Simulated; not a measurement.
# Timings for CH6FNOSi: HF and r²SCAN

CH6FNOSi (SMILES O[SiH2]NCF) has 11 atoms, and is taken here as neutral and with spin multiplicity 1. A run at the r²SCAN-D4/def2-SVP level (104 basis functions) needed 5.1 s, on 2 threads of an AMD EPYC (Zen 3).

Neighbour distances include: Si–O 1.62 Å, Si–N 1.74 Å, C–F 1.41 Å, C–N 1.40 Å. Single points, run with an electronic-structure code. Hardware for each run: 2 threads of an AMD EPYC (Zen 3).

| Method | Basis | Energy (hartree) | Wall time | Notes |
| --- | --- | --- | --- | --- |
| r²SCAN-D4 | def2-SVP (104 functions) | −560.62122 | 5.1 s | no search from other starts |
| HF | STO-3G (35 functions) | −552.13571 | 1.1 s |  |

No cost ratio is given, since the runs differ in settings.

The r²SCAN-D4/def2-SVP run was launched with `dft run input.yaml --threads 2 --pin off --max-ram 4350MiB --events-out events.jsonl --progress --plain --runs-dir runs`.

Times are wall-clock times, each measured once on a shared host, where other jobs can slow it. The program was a development build of December 2026, and later builds may differ in speed. Unless noted, its times include a search for a lower state from other starts. Results belong to these settings; their convergence is not shown here.
